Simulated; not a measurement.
# Timings for CH4GeSn: HF and r²SCAN

CH4GeSn (SMILES [CH2]=[Ge]=[SnH2]) has 7 atoms, and is taken here as neutral and with spin multiplicity 3, which need not be its ground state. A run at the r²SCAN-D4/def2-SVP level (92 basis functions) finished in 3.9 s, on 2 threads of an Intel Xeon at 2.7 GHz. Every run below took under ten seconds.

Neighbour distances: Sn–Ge 2.75 Å, Ge–C 1.93 Å, Sn–H 1.80 to 1.85 Å, C–H 1.08 Å. Single points, computed with an electronic-structure code. Settings: unrestricted. Hardware for each run: 2 threads of an Intel Xeon at 2.7 GHz.
- r²SCAN-D4 (def2-SVP, 92 functions; no search from other starts; core potential): 3.9 s; energy −2331.44527 hartree
- HF (STO-3G, 54 functions): 8.4 s; energy −8054.60665 hartree

No ratio is drawn from the two times, since the runs differ in settings.

The r²SCAN-D4/def2-SVP run was launched with `dft run input.yaml --threads 2 --pin off --max-ram 4350MiB --events-out events.jsonl --progress --plain --runs-dir runs`.

Times are wall-clock times, each measured once on a shared host, where other jobs can slow it. The program was a development build of December 2026, and later builds may differ in speed. Unless noted, its times include a search for a lower state from other starts. The results hold for the settings shown, and need not be converged.
